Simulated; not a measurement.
# The cost of calculations on ZnS2

The system is a crystal of composition ZnS2. A run at the r²SCAN level (6 atoms, 6×6×8 k mesh) finished in 22 s, on 1 thread of an AMD EPYC 7R43 (Zen 3). Every run below took under five minutes.

Cell: 6 atoms, space group Pnnm, edges of 4.852, 5.980 and 3.821 Å, angles of 90°, 18.48 Å³ per atom. Single points with forces and stress, run with an electronic-structure code. Settings: a 6×6×8 k mesh; no spin polarisation. Each run used 1 thread of an AMD EPYC 7R43 (Zen 3).

| Method | Basis | Gap (eV) | Pressure (GPa) | Largest force (eV/Å) | Wall time | Notes |
| --- | --- | --- | --- | --- | --- | --- |
| PBE | PAW, 420 eV | 0.90 | 0.0 | 0.002 | 93 s | also bands on a path, DOS, Bader charges and populations |
| r²SCAN | PAW, 500 eV | 1.33 | −2.1 | 0.134 | 22 s |  |

No ratio is drawn from the two times, since the runs differ in settings.

The r²SCAN run was launched with `dft run input.yaml --threads 1 --pin off --max-ram 2560MiB --backend cpu --events-out ev --progress --plain --runs-dir out`.

Each time is the wall time of a single run on a shared host, where other jobs can slow it. The times of the program are those of a development build of December 2026. Gaps are read on the k mesh, which can miss the band edges. Results belong to these settings; their convergence is not shown here.
